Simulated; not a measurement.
What LDA and CCSD(T) cost for CH6FNOTi

CH6FNOTi (SMILES [CH3][Ti]([NH2])([OH])[F]) has 11 atoms, and is taken here as neutral and with spin multiplicity 1. A run at the CCSD(T)/def2-TZVPP level (272 basis functions) took 3.8 s, on one NVIDIA H100 GPU and 2 threads of an AMD EPYC 7R13 (Zen 3). Every run below took under ten seconds.

Neighbour distances include: Ti–F 1.77 Å, Ti–O 1.78 Å, Ti–N 1.87 Å, Ti–C 2.07 Å. Single points, run with an electronic-structure code. Hardware for each run: one NVIDIA H100 GPU and 2 threads of an AMD EPYC 7R13 (Zen 3).

Method      Basis                       Energy (hartree)  Correlation energy (hartree)  HOMO–LUMO gap (eV)  Dipole (D)  Wall time  Notes
LDA         def2-TZVPP (272 functions)  −1117.26244       –                             3.63                –           1.7 s
revPBE-D4   def2-TZVPP (272 functions)  −1121.14161       –                             3.77                –           1.7 s
B97M-V      def2-TZVPP (272 functions)  −1121.01725       –                             4.29                –           2.9 s
r²SCAN-D4   def2-TZVPP (272 functions)  −1121.14630       –                             4.19                1.80        2.4 s      also forces
HSE06-D4    def2-TZVPP (272 functions)  −1120.78251       –                             5.54                –           2.5 s
PBE0-D4     def2-TZVPP (272 functions)  −1120.80405       –                             6.33                –           1.8 s
r²SCANh-D4  def2-TZVPP (272 functions)  −1121.11233       –                             5.17                –           2.1 s
B2PLYP      def2-TZVPP (272 functions)  −1120.95005       –                             –                   –           2.8 s      9 frozen orbitals
MP2         def2-QZVPP (501 functions)  −1120.25075       −1.43528                      –                   –           3.4 s      9 frozen orbitals
RPA@PBE     def2-TZVPP (272 functions)  −1120.75060       −2.07543                      –                   –           4.9 s      9 frozen orbitals
CCSD(T)     def2-TZVPP (272 functions)  −1120.19612       −1.40857                      –                   –           3.8 s      9 frozen orbitals

No ratio to LDA/def2-TZVPP is drawn for the higher levels, because of different settings or a GPU on a shared host.

The CCSD(T)/def2-TZVPP run was launched with:
    dft run in.yaml --threads 2 --pin off --events-out ev --progress --plain --max-ram 22528MiB --backend cuda --devices 0, --max-vram 18GiB

Times are wall-clock times, each measured once on a host shared with other jobs, which makes it rough. Other jobs may have used the GPU too. The program was a development build of December 2026, and later builds may differ in speed. Unless noted, its times include a search for a lower state from other starts. Results belong to these settings; their convergence is not shown here.
